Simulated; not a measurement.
# What PBE and PBE0 cost for MoO2F2

MoO2F2 has 5 atoms, and is taken here as neutral and with spin multiplicity 3, which need not be its ground state. A run at the PBE0-D4/def2-TZVP level (164 basis functions) took 7.5 s, on 4 threads of an Arm Neoverse V1. Every run below took under a minute.

Neighbour distances: Mo–F 1.85 Å, Mo–O 1.69 Å. Single points, run with an electronic-structure code. Settings: def2-TZVP (164 functions); unrestricted; no search from other starts; core potential. Each one ran with 4 threads of an Arm Neoverse V1.

| Method | Energy (hartree) | Wall time | Notes |
| --- | --- | --- | --- |
| PBE-D4 | −418.27100 | 3.4 s | started from an earlier run |
| r²SCAN-D4 | −418.45428 | 11 s | started from an earlier run |
| PBE0-D4 | −418.18828 | 7.5 s |  |

No ratio to PBE-D4 is drawn for r²SCAN-D4 or PBE0-D4, because of different settings or a start from an earlier run.

The PBE0-D4 run was launched with `dft run in.yaml --threads 4 --pin off --events-out ev --progress --plain --max-ram 3916MiB`.

Each time is the wall time of a single run on a shared host, where other jobs can slow it. The times of the program are those of a development build of December 2026. Results belong to these settings; their convergence is not shown here.
